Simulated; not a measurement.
Timings for Ba2As: PBE and r²SCAN

The system is a crystal of composition Ba2As. A relaxation of cell and atoms at the r²SCAN level (3 atoms, 10×10×10 k mesh) took 33 s, on 1 thread of a virtual AMD Turin (Zen 5). Every run below took under a minute.

Starting cell: 3 atoms, space group Fm-3m, edges of 5.429 Å, angles of 60°, 37.71 Å³ per atom. Relaxations of cell and atoms, computed with an electronic-structure code. Settings: a 10×10×10 k mesh; no spin polarisation.

Method  Basis        Relaxed volume (Å³/atom)  Gap (eV)  Wall time  Hardware
PBE     PAW, 420 eV  40.52                     none      25 s       1 thread, Arm Neoverse V2
r²SCAN  PAW, 500 eV  40.25                     none      33 s       1 thread, virtual AMD Turin (Zen 5)

No cost ratio is given, since the runs differ in hardware and settings.

The r²SCAN run was launched with:
    dft run input.yaml --threads 1 --pin off --max-ram 3072MiB --backend cpu --events-out ev --progress --plain --runs-dir out

Times are wall-clock times, each measured once on a shared host, where other jobs can slow it. The times of the program are those of a development build of December 2026. Results belong to these settings; their convergence is not shown here.
